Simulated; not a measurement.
# CH2FOSe at 4 levels of theory: results, times and hardware

CH2FOSe (SMILES FCO[Se]) has 6 atoms, and is taken here as neutral and with spin multiplicity 2. A run at the CCSD(T)/def2-SVP level (84 basis functions) needed 23 s, on 2 threads of an Arm Neoverse V1. Every run below took under a minute.

Neighbour distances: Se–O 1.82 Å, C–F 1.37 Å, C–O 1.41 Å, C–H 1.11 Å. Single points, computed with an electronic-structure code. Settings: unrestricted. Each run used 2 threads of an Arm Neoverse V1.
- PBE0 (def2-TZVPD, 192 functions; also forces): 29 s; energy −2615.46426 hartree, dipole 1.51 D
- MP2 (def2-TZVPP, 169 functions; 12 frozen orbitals): 13 s; energy −2614.12222 hartree, correlation energy −0.89692 hartree
- CCSD(T) (def2-SVP, 84 functions; 12 frozen orbitals): 23 s; energy −2613.41649 hartree, correlation energy −0.75713 hartree

No ratio to PBE0/def2-TZVPD is drawn for MP2/def2-TZVPP or CCSD(T)/def2-SVP, since the runs differ in settings.

Another geometry was used too. Neighbour distances: Se–O 1.82 Å, C–F 1.37 Å, C–O 1.36 Å, C–H 1.10 Å. Single point, run with an electronic-structure code. Settings: def2-SVP (84 functions); unrestricted; no search from other starts. r²SCAN-D4 took 2.8 s on 2 threads of an Arm Neoverse V1. Result: energy −2615.30193 hartree.

The CCSD(T)/def2-SVP run was launched with `dft run input.yaml --threads 2 --pin off --max-ram 4350MiB --events-out events.jsonl --progress --plain --runs-dir runs`.

Times are wall-clock times, each measured once on a host shared with other jobs, which makes it rough. The times of the program are those of a development build of December 2026. Unless noted, its times include a search for a lower state from other starts. Results belong to these settings; their convergence is not shown here.
